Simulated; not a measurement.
# How long does PBE0 take for C7H7P?

C7H7P (SMILES C=Cc1ccpcc1) has 15 atoms, and is taken here as neutral and with spin multiplicity 3, which need not be its ground state. A run at the PBE0/def2-SVPD level (220 basis functions) finished in 1.9 min, on 2 threads of an AMD EPYC (Zen 3). Every run below took under five minutes.

Neighbour distances: C–P 1.74 to 1.75 Å, C–C 1.34 to 1.47 Å, C–H 1.09 to 1.10 Å. Single point, run with an electronic-structure code. Settings: def2-SVPD (220 functions); unrestricted. PBE0 took 1.9 min on 2 threads of an AMD EPYC (Zen 3). Result: energy −611.43652 hartree.

Another geometry was used too. Neighbour distances: C–P 1.74 Å, C–C 1.33 to 1.46 Å, C–H 1.08 Å. Single point, run with an electronic-structure code. Settings: def2-SVP (151 functions); unrestricted; no search from other starts. r²SCAN-D4 took 5.4 s on 4 threads of an Arm Neoverse V1. Result: energy −611.69298 hartree.

The PBE0/def2-SVPD run was launched with `dft run input.yaml --threads 2 --pin off --max-ram 5220MiB --events-out events.jsonl --progress --plain --runs-dir runs`.

Each time is the wall time of a single run on a host shared with other jobs, which makes it rough. The program was a development build of December 2026, and later builds may differ in speed. Unless noted, its times include a search for a lower state from other starts. The results hold for the settings shown, and need not be converged.
